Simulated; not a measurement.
# ZnGa47N48: results and run times by method

The system is a supercell of composition ZnGa47N48 with a charge of +1 per cell. A run at the HSE06 level (96 atoms, 1×1×1 shifted k mesh) finished in 60 s, on one NVIDIA GB300 GPU and 8 threads of an Arm Neoverse V2. Every run below took under five minutes.

Cell: 96 atoms, edges of 9.548, 11.025 and 10.371 Å, angles of 90°, 11.37 Å³ per atom. Single points with forces, populations and analysis of states, computed with an electronic-structure code. Settings: a 1×1×1 shifted k mesh; no spin polarisation; symmetry off. Each one ran with one NVIDIA GB300 GPU and 8 threads of an Arm Neoverse V2.
- r²SCAN (plane waves to 500 eV with PAW): 6.9 s; gap 0.08 eV, largest force 0.101 eV/Å
- HSE06 (plane waves to 420 eV with PAW): 60 s; gap 0.32 eV, largest force 0.236 eV/Å

No ratio is drawn from the two times, since the runs differ in settings. At one k point in this cell, the results of HSE06 may be off.

Starting cell: 96 atoms, edges of 9.548, 11.025 and 10.371 Å, angles of 90°, 11.37 Å³ per atom. Its atoms' positions may differ from those above. Relaxation of the atoms, computed with an electronic-structure code. Further output: populations and analysis of states. Settings: plane waves to 420 eV with PAW; a 1×1×1 shifted k mesh; spin-polarised; symmetry off. HSE06 took 2.4 min on one NVIDIA GB200 GPU and 8 threads of an Arm Neoverse V2. Result: gap 0.32 eV.

At one k point in this cell, the results of HSE06 may be off.

The HSE06 (single point) run was launched with `dft run in.yaml --threads 8 --pin off --max-ram 118750MiB --runs-dir r --events-out ev --progress --plain --backend cuda --devices 0,`.

Each time is the wall time of a single run on a shared host, where other jobs can slow it. Other jobs may have used the GPU too. The times of the program are those of a development build of December 2026. With spin, its times can include a search for a lower state. Gaps lie between the cell's highest filled and lowest empty level on the k mesh. Some runs may not have reached the lowest state. Results belong to these settings; their convergence is not shown here.
